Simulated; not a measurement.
# How long does CCSDT(Q) take for TaSi?

TaSi has 2 atoms, and is taken here as neutral and with spin multiplicity 8, which need not be its ground state. A run at the CCSDT(Q)/def2-TZVPP level (98 basis functions) needed 67 s, on one NVIDIA H100 GPU and 2 threads of an AMD EPYC 7R13 (Zen 3). Every run below took under five minutes.

Neighbour distances: Ta–Si 2.44 Å. Single points, computed with an electronic-structure code. Settings: unrestricted; core potential.

| Method | Basis | Energy (hartree) | Correlation energy (hartree) | Wall time | Hardware | Notes |
| --- | --- | --- | --- | --- | --- | --- |
| PBE | def2-TZVPP (98 functions) | −346.14103 | – | 23 s | 1 × NVIDIA H100 + 2 threads, AMD EPYC 7R13 (Zen 3) |  |
| r²SCAN | def2-TZVPP (98 functions) | −346.26871 | – | 26 s | 1 × NVIDIA H100 + 2 threads, AMD EPYC 7R13 (Zen 3) |  |
| HF | def2-TZVPP (98 functions) | −345.17973 | – | 8.5 s | 1 thread, AMD EPYC 7R13 (Zen 3) |  |
| B3LYP | def2-TZVPP (98 functions) | −346.28170 | – | 8.5 s | 1 × NVIDIA H100 + 2 threads, AMD EPYC 7R13 (Zen 3) |  |
| PBE0 | def2-TZVPP (98 functions) | −346.12947 | – | 7.0 s | 1 × NVIDIA H100 + 2 threads, AMD EPYC 7R13 (Zen 3) |  |
| ωB97M-V | def2-TZVPP (98 functions) | −346.14199 | – | 15 s | 1 × NVIDIA H100 + 2 threads, AMD EPYC 7R13 (Zen 3) |  |
| PBE-QIDH | def2-TZVPP (98 functions) | −345.85785 | – | 9.0 s | 1 × NVIDIA H100 + 2 threads, AMD EPYC 7R13 (Zen 3) | 9 frozen orbitals |
| RPA@PBE | def2-TZVPP (98 functions) | −345.46310 | −0.31254 | 19 s | 1 × NVIDIA H100 + 2 threads, AMD EPYC 7R13 (Zen 3) | 9 frozen orbitals |
| CCSD(T) | def2-TZVPP (98 functions) | −345.34211 | −0.16237 | 18 s | 1 × NVIDIA H100 + 2 threads, AMD EPYC 7R13 (Zen 3) | 9 frozen orbitals |
| CCSD(T) | def2-QZVPP (151 functions) | −345.35899 | −0.16956 | 61 s | 1 × NVIDIA H100 + 2 threads, AMD EPYC 7R13 (Zen 3) | 9 frozen orbitals |
| CCSDT(Q) | def2-TZVPP (98 functions) | −345.34423 | −0.16448 | 67 s | 1 × NVIDIA H100 + 2 threads, AMD EPYC 7R13 (Zen 3) | 9 frozen orbitals |

No ratio to PBE/def2-TZVPP is drawn for the higher levels, because of different settings or searches for a lower state. CCSDT(Q)/def2-TZVPP lies 2.12 millihartree below CCSD(T)/def2-TZVPP.

The CCSDT(Q)/def2-TZVPP run was launched with `dft run in.yaml --threads 2 --pin off --events-out ev --progress --plain --max-ram 24576MiB --backend cuda --devices 0, --max-vram 18GiB`.

Each time is the wall time of a single run on a shared host, where other jobs can slow it. Other jobs may have used the GPU too. The program was a development build of December 2026, and later builds may differ in speed. Unless noted, its times include a search for a lower state from other starts. The results hold for the settings shown, and need not be converged.
